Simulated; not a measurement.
# Timings for Si7PH16: PBE, PBE0 and more

Si7PH16 has 24 atoms, and is taken here with a charge of +1 and with spin multiplicity 3, which need not be its ground state. A run at the PBE0-D4/def2-TZVP level (392 basis functions) needed 4.3 min, on 4 threads of an AMD EPYC 7571. Every run below took under five minutes.

Neighbour distances: Si–P 2.31 Å, Si–Si 2.35 Å, P–H 1.42 Å, Si–H 1.49 to 1.50 Å. Single points, run with an electronic-structure code. Settings: unrestricted. Each one ran with 4 threads of an AMD EPYC 7571.

| Method | Basis | Energy (hartree) | Wall time | Notes |
| --- | --- | --- | --- | --- |
| PBE-D4 | def2-TZVP (392 functions) | −2375.89564 | 2.4 min | no search from other starts; started from an earlier run |
| BHLYP-D3(BJ) | cc-pVDZ (224 functions) | −2377.00426 | 2.5 min |  |
| PBE0-D4 | def2-TZVP (392 functions) | −2376.12375 | 4.3 min | no search from other starts |

No ratio to PBE-D4/def2-TZVP is drawn for BHLYP-D3(BJ)/cc-pVDZ or PBE0-D4/def2-TZVP, since the runs differ in settings.

The PBE0-D4/def2-TZVP run was launched with `dft run in.yaml --threads 4 --pin off --events-out ev --progress --plain --max-ram 6963MiB`.

Each time is the wall time of a single run on a shared host, where other jobs can slow it. The times of the program are those of a development build of December 2026. Unless noted, its times include a search for a lower state from other starts. The results hold for the settings shown, and need not be converged.
